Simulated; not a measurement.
# Timings for C2HCl2FTi: LDA, CCSD(T) and more

C2HCl2FTi (SMILES C#[C][Ti]([F])([Cl])[Cl]) has 7 atoms, and is taken here as neutral and with spin multiplicity 1. A run at the CCSD(T)/def2-TZVPP level (255 basis functions) took 5.6 min, on 4 threads of an Arm Neoverse V1. Every run below took under ten minutes.

Neighbour distances include: Ti–Cl 2.17 Å, Ti–F 1.73 Å, Ti–C 2.00 Å, C–C 1.21 Å. Single points, run with an electronic-structure code. Each one ran with 4 threads of an Arm Neoverse V1.

| Method | Basis | Energy (hartree) | Correlation energy (hartree) | HOMO–LUMO gap (eV) | Dipole (D) | Wall time | Notes |
| --- | --- | --- | --- | --- | --- | --- | --- |
| LDA | def2-TZVPP (255 functions) | −1940.44939 | – | 3.16 | – | 1.8 s |  |
| revPBE-D4 | def2-TZVPP (255 functions) | −1946.48939 | – | 3.20 | – | 3.2 s |  |
| B97M-V | def2-TZVPP (255 functions) | −1946.30312 | – | 3.48 | – | 14 s |  |
| r²SCAN-D4 | def2-TZVPP (255 functions) | −1946.61851 | – | 3.48 | 1.75 | 8.0 s | also forces |
| HSE06-D4 | def2-TZVPP (255 functions) | −1946.05025 | – | 4.40 | – | 6.0 s |  |
| PBE0-D4 | def2-TZVPP (255 functions) | −1946.08200 | – | 5.18 | – | 5.5 s |  |
| ωB97X-V | def2-TZVPP (255 functions) | −1946.44515 | – | 9.55 | – | 13 s |  |
| B2PLYP | def2-TZVPP (255 functions) | −1946.24481 | – | – | – | 11 s | 18 frozen orbitals |
| MP2 | def2-QZVPP (434 functions) | −1944.91940 | −1.47272 | – | – | 26 s | 18 frozen orbitals |
| RPA@PBE | def2-TZVPP (255 functions) | −1945.39474 | −2.12408 | – | – | 8.0 s | 18 frozen orbitals |
| CCSD(T) | def2-TZVPP (255 functions) | −1944.85494 | −1.45623 | – | – | 5.6 min | 18 frozen orbitals |

At the same numerical settings on the same kind of machine, B2PLYP/def2-TZVPP took about 6.0 times as long as LDA/def2-TZVPP, RPA@PBE/def2-TZVPP about 4.6 times and CCSD(T)/def2-TZVPP about 190 times. No ratio to LDA/def2-TZVPP is drawn for r²SCAN-D4/def2-TZVPP or MP2/def2-QZVPP, since the runs differ in settings.

The CCSD(T)/def2-TZVPP run was launched with `dft run in.yaml --threads 4 --pin off --events-out ev --progress --plain --max-ram 10444MiB`.

Times are wall-clock times, each measured once on a shared host, where other jobs can slow it. The program was a development build of December 2026, and later builds may differ in speed. Unless noted, its times include a search for a lower state from other starts. Results belong to these settings; their convergence is not shown here.
